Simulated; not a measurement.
The cost of calculations on Cu7Zn

The system is a crystal of composition Cu7Zn. A run at the r²SCAN level (8 atoms, 10×10×10 k mesh) needed 3.2 min, on 1 thread of an Intel Xeon Platinum 8259CL (Cascade Lake). Every run below took under five minutes.

Cell: 8 atoms, space group Fm-3m, edges of 5.167 Å, angles of 60°, 12.19 Å³ per atom. Single points with forces and stress, run with an electronic-structure code. Settings: no spin polarisation. Hardware for each run: 1 thread of an Intel Xeon Platinum 8259CL (Cascade Lake).

Method  Basis        k mesh    Gap (eV)  Pressure (GPa)  Wall time  Notes
PBE     PAW, 420 eV  6×6×6     none      0.2             7.9 s
r²SCAN  PAW, 500 eV  10×10×10  none      −6.2            3.2 min    also bands on a path, DOS, Bader charges and populations

No cost ratio is given, since the runs differ in settings.

The r²SCAN run was launched with:
    dft run input.yaml --threads 1 --pin off --max-ram 2560MiB --backend cpu --events-out ev --progress --plain --runs-dir out

Times are wall-clock times, each measured once on a host shared with other jobs, which makes it rough. The times of the program are those of a development build of December 2026. Results belong to these settings; their convergence is not shown here.
